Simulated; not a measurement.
# C2H2Ga: results and run times by method

C2H2Ga (SMILES [CH-]=[C-][GaH+]) has 5 atoms, and is taken here with a charge of −1 and with spin multiplicity 1. A run at the CCSD(T)/def2-TZVPPD level (162 basis functions) took 14 s, on 2 threads of an Arm Neoverse V1.

Neighbour distances: Ga–C 2.29 Å, C–C 1.26 Å, Ga–H 1.74 Å, C–H 1.07 Å. Single points, computed with an electronic-structure code. Each one ran with 2 threads of an Arm Neoverse V1.

| Method | Basis | Energy (hartree) | Correlation energy (hartree) | HOMO–LUMO gap (eV) | Wall time | Notes |
| --- | --- | --- | --- | --- | --- | --- |
| PBE0 | def2-TZVPD (146 functions) | −2001.85871 | – | 3.77 | 2.8 s | also forces |
| CCSD(T) | def2-TZVPPD (162 functions) | −2000.65547 | −0.58028 | – | 14 s | 11 frozen orbitals |

No ratio is drawn from the two times, since the runs differ in settings.

The CCSD(T)/def2-TZVPPD run was launched with `dft run input.yaml --threads 2 --pin off --max-ram 4350MiB --events-out events.jsonl --progress --plain --runs-dir runs`.

Times are wall-clock times, each measured once on a host shared with other jobs, which makes it rough. The times of the program are those of a development build of December 2026. Unless noted, its times include a search for a lower state from other starts. The results hold for the settings shown, and need not be converged.
